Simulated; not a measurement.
# C3H3BrO at 2 levels of theory: results, times and hardware

C3H3BrO (SMILES BrC=C1CO1) has 8 atoms, and is taken here as neutral and with spin multiplicity 3, which need not be its ground state. A run at the ωB97X-V/def2-TZVPD level (235 basis functions) finished in 42 s, on 4 threads of an Arm Neoverse V2. Every run below took under a minute.

Neighbour distances: C–Br 1.88 Å, C–O 1.35 to 1.47 Å, C–C 1.31 to 1.42 Å, C–H 1.08 to 1.09 Å. Single points with forces, run with an electronic-structure code. Hardware for each run: 4 threads of an Arm Neoverse V2.

| Method | Basis | Energy (hartree) | Dipole (D) | Wall time | Notes |
| --- | --- | --- | --- | --- | --- |
| r²SCAN+rVV10 | aug-cc-pVDZ (155 functions) | −2765.04398 | 0.78 | 20 s | unrestricted |
| ωB97X-V | def2-TZVPD (235 functions) | −2765.03209 | 0.86 | 42 s | restricted open-shell |

No cost ratio is given, since the runs differ in settings.

The ωB97X-V/def2-TZVPD run was launched with `dft run in.yaml --threads 4 --pin off --events-out ev --progress --plain --max-ram 10444MiB`.

Each time is the wall time of a single run on a host shared with other jobs, which makes it rough. The program was a development build of December 2026, and later builds may differ in speed. Unless noted, its times include a search for a lower state from other starts. Results belong to these settings; their convergence is not shown here.
